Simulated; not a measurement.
# Timings for Os2InSi2: PBEsol and r²SCAN

The system is a crystal of composition Os2InSi2. A relaxation of cell and atoms at the r²SCAN level (5 atoms, 8×8×8 k mesh) needed 3.2 min, on 1 thread of an AMD EPYC (Zen 3). Every run below took under five minutes.

Starting cell: 5 atoms, space group I4/mmm, edges of 5.375 Å, angles of 136.6°, 136.6° and 63°, 14.45 Å³ per atom. Relaxation of cell and atoms, run with an electronic-structure code. Settings: plane waves to 500 eV with PAW; an 8×8×8 k mesh; no spin polarisation. r²SCAN took 3.2 min on 1 thread of an AMD EPYC (Zen 3). Result: relaxed volume 16.11 Å³/atom, no gap.

Starting cell: 5 atoms, space group I4/mmm, edges of 5.391 Å, angles of 134°, 134° and 67.1°, 15.96 Å³ per atom. Relaxation of cell and atoms, computed with an electronic-structure code. Settings: plane waves to 420 eV with PAW; a 12×12×12 k mesh; no spin polarisation. PBEsol took 80 s on 1 thread of an Arm Neoverse V2. Result: relaxed volume 15.98 Å³/atom, no gap.

The r²SCAN run was launched with `dft run input.yaml --threads 1 --pin off --max-ram 2560MiB --backend cpu --events-out ev --progress --plain --runs-dir out`.

Times are wall-clock times, each measured once on a host shared with other jobs, which makes it rough. The times of the program are those of a development build of December 2026. Results belong to these settings; their convergence is not shown here.
